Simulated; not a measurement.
# SrNb6O16: results and run times by method

The system is a periodic cell of composition SrNb6O16. A run at the r²SCAN level (23 atoms, 6×3×3 k mesh) needed 3.4 min, on 1 thread of an Arm Neoverse V2. Every run below took under five minutes.

Cell: 23 atoms, space group Amm2, edges of 3.917, 9.180 and 9.180 Å, angles of 70.1°, 90° and 90°, 13.49 Å³ per atom. Single points with forces, stress, populations and field gradients, computed with an electronic-structure code. Settings: a 6×3×3 k mesh; no spin polarisation. Each run used 1 thread of an Arm Neoverse V2.
- PBE (plane waves to 420 eV with PAW): 1.8 min; gap 1.75 eV, pressure −5.0 GPa, largest force 0.368 eV/Å
- r²SCAN (plane waves to 500 eV with PAW): 3.4 min; gap 2.12 eV, pressure −9.2 GPa, largest force 0.490 eV/Å

No ratio is drawn from the two times, since the runs differ in settings.

The r²SCAN run was launched with `dft run input.yaml --threads 1 --pin off --max-ram 2560MiB --backend cpu --events-out ev --progress --plain --runs-dir out`.

Times are wall-clock times, each measured once on a shared host, where other jobs can slow it. The times of the program are those of a development build of December 2026. Gaps are read on the k mesh, which can miss the band edges. The results hold for the settings shown, and need not be converged.
